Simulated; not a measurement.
# Pd5B2 at 2 levels of theory: results, times and hardware

The system is a crystal of composition Pd5B2. A relaxation of cell and atoms at the r²SCAN level (14 atoms, 2×2×2 k mesh) took 31 s, on 4 threads of an Intel Xeon Platinum 8488C (Sapphire Rapids). Every run below took under five minutes.

Starting cell: 14 atoms, space group C2/c, edges of 6.856, 6.856 and 5.472 Å, angles of 96.6°, 96.6° and 42.4°, 12.29 Å³ per atom. Relaxations of cell and atoms, run with an electronic-structure code. Settings: no spin polarisation.
- PBE (plane waves to 420 eV with PAW; 4×4×4 mesh): 99 s on 4 threads of an Arm Neoverse N1; relaxed volume 12.66 Å³/atom, no gap
- r²SCAN (plane waves to 500 eV with PAW (an earlier set); 2×2×2 mesh): 31 s on 4 threads of an Intel Xeon Platinum 8488C (Sapphire Rapids); relaxed volume 12.43 Å³/atom, no gap

No cost ratio is given, since the runs differ in hardware and settings.

The r²SCAN run was launched with `dft run input.yaml --threads 4 --pin off --max-ram 10240MiB --backend cpu --events-out ev --progress --plain --runs-dir out`.

Each time is the wall time of a single run on a host shared with other jobs, which makes it rough. The times of the program are those of a development build of December 2026. The 2×2×2 mesh is coarse, and a denser one would cost more. Results belong to these settings; their convergence is not shown here.
